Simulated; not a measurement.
# Timings for P2Se: PBE, CCSD(T) and more

P2Se has 3 atoms, and is taken here with a charge of −1 and with spin multiplicity 2. A run at the CCSD(T)/def2-TZVPPD level (153 basis functions) needed 19 s, on 4 threads of an Arm Neoverse V2, building on an earlier run. Every run below took under a minute.

Neighbour distances: P–Se 2.35 Å, P–P 2.10 Å. Single points, run with an electronic-structure code. Settings: unrestricted; no search from other starts; started from an earlier run. Hardware for each run: 4 threads of an Arm Neoverse V2.

| Method | Basis | Energy (hartree) | Correlation energy (hartree) | Wall time | Notes |
| --- | --- | --- | --- | --- | --- |
| LDA | def2-TZVPD (143 functions) | −3078.42194 | – | 0.95 s |  |
| PBE-D4 | def2-TZVPD (143 functions) | −3083.68136 | – | 2.0 s | also forces |
| B97M-V | def2-TZVPD (143 functions) | −3083.72472 | – | 6.5 s |  |
| r²SCAN-D4 | def2-TZVPD (143 functions) | −3084.28036 | – | 4.6 s |  |
| PBE0-D4 | def2-TZVPD (143 functions) | −3083.80521 | – | 4.5 s |  |
| CCSD(T) | def2-TZVPPD (153 functions) | −3081.98448 | −0.60851 | 19 s | 19 frozen orbitals |

No ratio to PBE-D4/def2-TZVPD is drawn for the higher levels, since the runs differ in settings. The highest filled level lies above zero in at least one run, where the extra charge is then held only by the finite basis.

The CCSD(T)/def2-TZVPPD run was launched with `dft run in.yaml --threads 4 --pin off --events-out ev --progress --plain --max-ram 3916MiB`.

Times are wall-clock times, each measured once on a host shared with other jobs, which makes it rough. The program was a development build of December 2026, and later builds may differ in speed. Results belong to these settings; their convergence is not shown here.
